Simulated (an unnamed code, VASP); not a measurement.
SrPb3Se4: results and run times by method

The system is a crystal of composition SrPb3Se4. A relaxation of cell and atoms at the r²SCAN+rVV10 level (8 atoms, 4×4×4 k mesh) finished in 40 min in VASP, with 1 MPI rank on an Intel Xeon.

Starting cell: 8 atoms, space group P-43m, edges of 6.799 Å, angles of 90°, 39.28 Å³ per atom. Relaxation of cell and atoms, run with VASP 6.6.1. Settings: plane waves to 550 eV with PAW (Pb_d, Se, Sr_sv); a 4×4×4 k mesh; no spin polarisation. r²SCAN+rVV10 took 40 min with 1 MPI rank on an Intel Xeon. Result: relaxed volume 39.88 Å³/atom, gap 0.98 eV.

The time of r²SCAN+rVV10 includes a first relaxation with PBE, which took 12 min.

Starting cell: 8 atoms, space group P-43m, edges of 6.459 Å, angles of 90°, 33.68 Å³ per atom. Relaxation of cell and atoms, computed with the unnamed code. Further output: fields on a grid. Settings: plane waves to 420 eV with PAW; a 4×4×4 k mesh; no spin polarisation; PBEsol. Result: relaxed volume 39.28 Å³/atom, gap 0.74 eV.

Each step of the r²SCAN+rVV10 run was launched with:
    mpirun -np 1 vasp_std > vasp.out

Each time is the wall time of a single run on a shared host, where other jobs can slow it. The unnamed code was a development build of December 2026. Gaps are read on the k mesh, which can miss the band edges. The results hold for the settings shown, and need not be converged.
